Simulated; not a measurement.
# The cost of calculations on C3H2B

C3H2B has 6 atoms, and is taken here as neutral and with spin multiplicity 2. A run at the CCSD(T)/def2-TZVPP level (152 basis functions) needed 34 s, on 2 threads of an Arm Neoverse V2. Every run below took under a minute.

Neighbour distances: C–C 1.20 to 1.41 Å, B–C 1.40 Å, C–H 1.06 to 1.09 Å. Single points, computed with an electronic-structure code. Settings: def2-TZVPP (152 functions); unrestricted. Each one ran with 2 threads of an Arm Neoverse V2.
- PBE-D4: 11 s; energy −140.00580 hartree
- r²SCAN-D4: 14 s; energy −140.11046 hartree
- B3LYP-D4: 4.8 s; energy −140.21032 hartree
- PBE0-D4: 3.8 s; energy −140.01543 hartree
- ωB97M-V: 23 s; energy −140.13483 hartree
- CCSD(T) (4 frozen orbitals): 34 s; energy −139.86356 hartree, correlation energy −0.55590 hartree

No ratio to PBE-D4 is drawn for the higher levels, because of different settings or searches for a lower state. ⟨S²⟩ of the unrestricted determinant reaches 1.14, against 0.75 for a pure spin state. The T1 diagnostic reaches 0.051, so coupled cluster is less dependable here than usual.

The CCSD(T) run was launched with `dft run in.yaml --threads 2 --pin off --events-out ev --progress --plain --max-ram 4352MiB`.

Times are wall-clock times, each measured once on a host shared with other jobs, which makes it rough. The times of the program are those of a development build of December 2026. Unless noted, its times include a search for a lower state from other starts. The results hold for the settings shown, and need not be converged.
